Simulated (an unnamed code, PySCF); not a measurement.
# Timings for C2H11NSi3: r²SCAN, CCSD(T) and more

C2H11NSi3 has 17 atoms, and is taken here as neutral and with spin multiplicity 1. A run at the CCSD(T)/def2-SVP level (151 basis functions) took 22 s in the unnamed code, on 4 threads of an Arm Neoverse V1.

Neighbour distances include: Si–Si 2.59 Å, Si–N 1.75 Å, Si–C 1.87 to 1.90 Å, C–N 1.45 Å. Single points, computed with the unnamed code. Each run used 4 threads of an Arm Neoverse V1.

| Method | Basis | Energy (hartree) | Correlation energy (hartree) | Wall time | Notes |
| --- | --- | --- | --- | --- | --- |
| MP2 | def2-TZVPP (373 functions) | −1004.44479 | −0.92613 | 11 s | 18 frozen orbitals |
| CCSD(T) | def2-SVP (151 functions) | −1003.90978 | −0.85392 | 22 s | 18 frozen orbitals |

No ratio is drawn from the two times, since the runs differ in settings.

Another geometry was used too. Neighbour distances include: Si–Si 2.69 Å, Si–N 1.74 Å, Si–C 1.88 to 1.92 Å, C–N 1.44 Å. NMR calculation with field gradients, computed with PySCF 2.14.0 (with in-house routines). Settings: pcSseg-1 (178 functions); density fitting; PBE0. Result: mean C shielding 175.8 ppm, mean H shielding 27.88 ppm, HOMO–LUMO gap 6.25 eV.

Another geometry was used too. Neighbour distances include: Si–Si 2.69 Å, Si–N 1.74 Å, Si–C 1.89 to 1.92 Å, C–N 1.44 Å. Single point, computed with the unnamed code. Settings: def2-SVP (151 functions); no search from other starts. r²SCAN-D4 took 2.0 s on 4 threads of an Arm Neoverse V1. Result: energy −1005.55484 hartree.

The CCSD(T)/def2-SVP run was launched with `dft run input.yaml --threads 4 --pin off --max-ram 7830MiB --events-out events.jsonl --progress --plain --runs-dir runs`.

Times are wall-clock times, each measured once on a host shared with other jobs, which makes it rough. The unnamed code was a development build of December 2026, and later builds may differ in speed. Unless noted, its times include a search for a lower state from other starts. The results hold for the settings shown, and need not be converged.
